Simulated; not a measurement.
# BaBrF at 2 levels of theory: results, times and hardware

The system is a crystal of composition BaBrF. A relaxation of cell and atoms at the r²SCAN+rVV10 level (6 atoms, 6×4×4 k mesh) needed 1.9 min, on 2 threads of an Arm Neoverse V1. Every run below took under five minutes.

Starting cell: 6 atoms, space group Pmmn, edges of 4.622, 5.204 and 6.827 Å, angles of 90°, 27.37 Å³ per atom. Relaxation of cell and atoms, computed with an electronic-structure code. Further output: fields on a grid. Settings: plane waves to 500 eV with PAW; a 6×4×4 k mesh; no spin polarisation. r²SCAN+rVV10 took 1.9 min on 2 threads of an Arm Neoverse V1. Result: relaxed volume 27.75 Å³/atom, gap 4.32 eV.

Starting cell: 6 atoms, space group Pmmn, edges of 3.760, 4.331 and 9.486 Å, angles of 90°, 25.75 Å³ per atom. Relaxation of cell and atoms, computed with an electronic-structure code. Further output: fields on a grid. Settings: plane waves to 420 eV with PAW; a 6×6×2 k mesh; no spin polarisation. PBEsol took 4.1 min on 2 threads of an Arm Neoverse V1. Result: relaxed volume 27.37 Å³/atom, gap 3.93 eV.

The r²SCAN+rVV10 run was launched with `dft run input.yaml --threads 2 --pin off --max-ram 2211MiB --backend cpu --events-out ev --progress --plain --runs-dir out`.

Each time is the wall time of a single run on a host shared with other jobs, which makes it rough. The times of the program are those of a development build of December 2026. Gaps are read on the k mesh, which can miss the band edges. Results belong to these settings; their convergence is not shown here.
